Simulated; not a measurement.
# Timings for Ge3TeI4: PBE and r²SCAN

The system is a crystal of composition Ge3TeI4. A run at the r²SCAN level (8 atoms, 8×8×4 k mesh) needed 2.0 min, on 1 thread of an Intel Xeon 6975P-C (Granite Rapids). Every run below took under ten minutes.

Cell: 8 atoms, space group C2/m, edges of 7.677, 7.677 and 10.644 Å, angles of 114°, 114° and 32.1°, 37.76 Å³ per atom. Single points with forces and stress, run with an electronic-structure code. Settings: an 8×8×4 k mesh; no spin polarisation. Each one ran with 1 thread of an Intel Xeon 6975P-C (Granite Rapids).

| Method | Basis | Gap (eV) | Pressure (GPa) | Largest force (eV/Å) | Wall time | Notes |
| --- | --- | --- | --- | --- | --- | --- |
| PBE | PAW, 420 eV | 0.66 | 0.0 | 0.010 | 5.6 min | also bands on a path, DOS, Bader charges, populations and fields on a grid |
| r²SCAN | PAW, 500 eV | 0.78 | −0.7 | 0.131 | 2.0 min |  |

No cost ratio is given, since the runs differ in settings.

The r²SCAN run was launched with `dft run input.yaml --threads 1 --pin off --max-ram 2560MiB --backend cpu --events-out ev --progress --plain --runs-dir out`.

Each time is the wall time of a single run on a shared host, where other jobs can slow it. The program was a development build of December 2026, and later builds may differ in speed. Gaps are read on the k mesh, which can miss the band edges. The results hold for the settings shown, and need not be converged.
